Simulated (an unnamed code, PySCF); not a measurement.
# How long does B97-2 take for C4H8F2O2?

C4H8F2O2 (SMILES COCC(F)OCF) has 16 atoms, and is taken here as neutral and with spin multiplicity 1. An NMR calculation at the B97-2/pcSseg-1 level (176 basis functions) finished in 19 s in PySCF, on 1 thread of an Arm Neoverse V1.

Neighbour distances: C–F 1.37 to 1.39 Å, C–O 1.38 to 1.41 Å, C–C 1.53 Å, C–H 1.09 to 1.10 Å. Single points, computed with the unnamed code. Each run used 4 threads of an Arm Neoverse V1.
- r²SCAN-D4 (def2-SVP, 152 functions; no search from other starts): energy −506.70540 hartree
- HF (STO-3G, 48 functions): energy −498.03407 hartree

Another geometry was used too. Neighbour distances: C–F 1.36 to 1.38 Å, C–O 1.38 to 1.40 Å, C–C 1.51 Å, C–H 1.10 to 1.11 Å. NMR calculation, computed with PySCF 2.14.0 (with in-house routines). Settings: pcSseg-1 (176 functions); density fitting. B97-2 took 19 s on 1 thread of an Arm Neoverse V1. Result: mean C shielding 98.4 ppm, mean H shielding 27.22 ppm, HOMO–LUMO gap 9.11 eV.

The r²SCAN-D4/def2-SVP run was launched with `dft run input.yaml --threads 4 --pin off --max-ram 7830MiB --events-out events.jsonl --progress --plain --runs-dir runs`.

Times are wall-clock times, each measured once on a host shared with other jobs, which makes it rough. The unnamed code was a development build of December 2026. Results belong to these settings; their convergence is not shown here.
